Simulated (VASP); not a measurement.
# Ba4Ti4HO11: results and run times by method

The system is a supercell of composition Ba4Ti4HO11. A run at the r²SCAN level (20 atoms, 3×3×3 k mesh) finished in 12 min in VASP, with 4 MPI ranks on an AMD EPYC 7R13 (Zen 3).

Cell: 20 atoms, edges of 6.939 Å, angles of 109.5°, 12.86 Å³ per atom. Single points with forces, stress and populations, computed with VASP 6.6.1. Settings: a 3×3×3 k mesh; spin-polarised.
- PBE (plane waves to 520 eV with PAW (Ba_sv, H, O, Ti_sv)): 9.5 min with 1 MPI rank on an Intel Xeon Platinum 8259CL (Cascade Lake); no gap, pressure 4.0 GPa, largest force 0.071 eV/Å, net moment 0.33 μB
- r²SCAN (plane waves to 580 eV with PAW (Ba_sv, H, O, Ti_sv); also field gradients): 12 min with 4 MPI ranks on an AMD EPYC 7R13 (Zen 3); no gap, pressure 1.3 GPa, largest force 0.062 eV/Å, net moment 0.33 μB

No cost ratio is given, since the runs differ in hardware and settings. The time of r²SCAN includes a first step with PBE, which took 3.1 min.

Each step of the r²SCAN run was launched with `mpirun -np 4 vasp_std > vasp.out`.

Each time is the wall time of a single run on a shared host, where other jobs can slow it. Results belong to these settings; their convergence is not shown here.
